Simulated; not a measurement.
# Timings for SnH3OBrCl2: PBE and PBE0

SnH3OBrCl2 has 8 atoms, and is taken here as neutral and with spin multiplicity 1. A geometry optimisation at the PBE0/def2-SVP level (123 basis functions) finished in 85 s, on 4 threads of an Arm Neoverse V2.

Neighbour distances at the start include: Sn–Cl 2.33 Å, Sn–O 1.97 Å, Sn–H 1.70 Å, Br–H 1.50 Å. No bond of normal length joins SnH2OCl2 and HBr, which come within 2.20 Å. Geometry optimisation, computed with an electronic-structure code. Settings: def2-SVP (123 functions); core potential. PBE0 took 85 s on 4 threads of an Arm Neoverse V2. Result: energy −3784.64430 hartree, dipole 1.66 D.

Neighbour distances at the start include: Sn–Cl 2.35 to 2.40 Å, Sn–O 1.99 Å, Sn–H 1.71 Å, Br–H 1.51 Å. No bond of normal length joins SnH2OCl2 and HBr, which come within 2.57 Å. Geometry optimisation, run with an electronic-structure code. Settings: def2-SVP (123 functions); core potential. PBE took 19 s on 4 threads of an AMD EPYC 7R43 (Zen 3). Result: energy −3784.46299 hartree, dipole 1.56 D.

The PBE0 run was launched with `dft run input.yaml --threads 4 --pin off --max-ram 5120MiB --backend cpu --events-out ev --progress --plain --runs-dir out`.

Each time is the wall time of a single run on a host shared with other jobs, which makes it rough. The times of the program are those of a development build of December 2026. Unless noted, its times include a search for a lower state from other starts. Results belong to these settings; their convergence is not shown here.
